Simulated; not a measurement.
# What HF and r²SCAN cost for C3H9Si

C3H9Si (SMILES CC[CH][SiH3]) has 13 atoms, and is taken here as neutral and with spin multiplicity 2. A run at the r²SCAN-D4/def2-SVP level (105 basis functions) took 3.3 s, on 2 threads of an Arm Neoverse V2. Every run below took under ten seconds.

Neighbour distances: Si–C 1.85 Å, C–C 1.48 to 1.54 Å, Si–H 1.46 to 1.47 Å, C–H 1.08 to 1.10 Å. Single points, computed with an electronic-structure code. Settings: unrestricted. Hardware for each run: 2 threads of an Arm Neoverse V2.

| Method | Basis | Energy (hartree) | Wall time | Notes |
| --- | --- | --- | --- | --- |
| r²SCAN-D4 | def2-SVP (105 functions) | −408.88193 | 3.3 s | no search from other starts |
| HF | STO-3G (33 functions) | −403.02631 | 0.14 s |  |

No ratio is drawn from the two times, since the runs differ in settings.

The r²SCAN-D4/def2-SVP run was launched with `dft run input.yaml --threads 2 --pin off --max-ram 4350MiB --events-out events.jsonl --progress --plain --runs-dir runs`.

Times are wall-clock times, each measured once on a shared host, where other jobs can slow it. The program was a development build of December 2026, and later builds may differ in speed. Unless noted, its times include a search for a lower state from other starts. The results hold for the settings shown, and need not be converged.
